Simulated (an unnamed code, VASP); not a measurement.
# Timings for LuSb: PBE, HSE06 and more

The system is a crystal of composition LuSb. A run at the HSE06 level (4 atoms, 6×6×2 k mesh) took 95 s in the unnamed code, on 4 threads of an Arm Neoverse N1.

Cell: 4 atoms, space group P6_3/mmc, edges of 5.159, 5.159 and 6.016 Å, angles of 90°, 90° and 120°, 34.67 Å³ per atom. Single points, computed with the unnamed code. Settings: no spin polarisation.

| Method | Basis | k mesh | Gap (eV) | Pressure (GPa) | Wall time | Hardware | Notes |
| --- | --- | --- | --- | --- | --- | --- | --- |
| PBE | PAW, 420 eV | 6×6×4 | none | – | 9.5 s | 4 threads, Arm Neoverse V2 | also bands on a path and Wannier functions |
| r²SCAN | PAW, 500 eV | 6×6×4 | none | – | 15 s | 4 threads, Arm Neoverse V2 | also bands on a path, fields on a grid and Wannier functions |
| HSE06 | PAW, 420 eV | 6×6×2 | none | 0.9 | 95 s | 4 threads, Arm Neoverse N1 | also forces, stress and fields on a grid |

No ratio to PBE is drawn for r²SCAN or HSE06, since the runs differ in hardware or settings.

Starting cell: 4 atoms, space group P6_3/mmc, edges of 5.112, 5.112 and 5.944 Å, angles of 90°, 90° and 120°, 33.64 Å³ per atom. Relaxation of cell and atoms, computed with VASP 6.6.1. Settings: plane waves to 660 eV with PAW (Lu, Sb); a 6×6×4 k mesh; no spin polarisation; r²SCAN+rVV10. Result: relaxed volume 34.46 Å³/atom, no gap.

The HSE06 run was launched with `dft run input.yaml --threads 4 --pin off --max-ram 3686MiB --backend cpu --events-out ev --progress --plain --runs-dir out`.

Times are wall-clock times, each measured once on a shared host, where other jobs can slow it. The times of the unnamed code are those of a development build of December 2026. The 6×6×2 mesh is coarse, and a denser one would cost more. The results hold for the settings shown, and need not be converged.
